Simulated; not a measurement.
# The cost of calculations on Sr2O3

Sr2O3 has 5 atoms, and is taken here with a charge of −1 and with spin multiplicity 2. A run at the CCSD(T)/def2-SVPD level (121 basis functions) needed 1.7 min, on 4 threads of an Arm Neoverse V1, building on an earlier run. Every run below took under five minutes.

Neighbour distances: Sr–Sr 3.32 Å, Sr–O 2.20 to 2.31 Å, O–O 1.46 Å. Single points, run with an electronic-structure code. Settings: unrestricted; no search from other starts; core potential; started from an earlier run. Each one ran with 4 threads of an Arm Neoverse V1.

| Method | Basis | Energy (hartree) | Correlation energy (hartree) | Wall time | Notes |
| --- | --- | --- | --- | --- | --- |
| PBE-D4 | def2-TZVPD (186 functions) | −287.05638 | – | 5.0 s | also forces |
| r²SCAN-D4 | def2-TZVPD (186 functions) | −287.18979 | – | 13 s |  |
| B3LYP-D4 | def2-TZVPD (186 functions) | −287.29324 | – | 6.0 s |  |
| HSE06-D4 | def2-TZVPD (186 functions) | −286.99478 | – | 6.0 s |  |
| PBE0-D4 | def2-TZVPD (186 functions) | −287.00711 | – | 6.0 s |  |
| CCSD(T) | def2-SVPD (121 functions) | −286.00033 | −0.88211 | 1.7 min | 3 frozen orbitals |

No ratio to PBE-D4/def2-TZVPD is drawn for the higher levels, since the runs differ in settings. The highest filled level lies above zero in at least one run, where the extra charge is then held only by the finite basis.

The CCSD(T)/def2-SVPD run was launched with `dft run in.yaml --threads 4 --pin off --events-out ev --progress --plain --max-ram 3916MiB`.

Each time is the wall time of a single run on a host shared with other jobs, which makes it rough. The program was a development build of December 2026, and later builds may differ in speed. Results belong to these settings; their convergence is not shown here.
